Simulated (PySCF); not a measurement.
SiHSeF3: results and run times by method

SiHSeF3 has 6 atoms, and is taken here with a charge of +1 and with spin multiplicity 2. A run at the M06-2X/cc-pV(T+d)Z level (186 basis functions) finished in 2.0 min in PySCF, on 1 thread of an Intel Xeon Platinum 8375C (Ice Lake). Every run below took under five minutes.

Neighbour distances: Si–Se 2.21 Å, Si–F 1.58 Å, Se–H 1.44 Å. Single points, computed with PySCF 2.14.0. Settings: unrestricted.

Method  Basis                        Energy (hartree)  Wall time  Hardware
HF      aug-cc-pVDZ (141 functions)  −2987.54419       11 s       1 thread, Arm Neoverse V1
M06-2X  cc-pV(T+d)Z (186 functions)  −2991.11708       2.0 min    1 thread, Intel Xeon Platinum 8375C (Ice Lake)

No cost ratio is given, since the runs differ in hardware and settings.

The M06-2X/cc-pV(T+d)Z run was launched with:
    OMP_NUM_THREADS=1 python run.py

Times are wall-clock times, each measured once on a host shared with other jobs, which makes it rough. The results hold for the settings shown, and need not be converged.
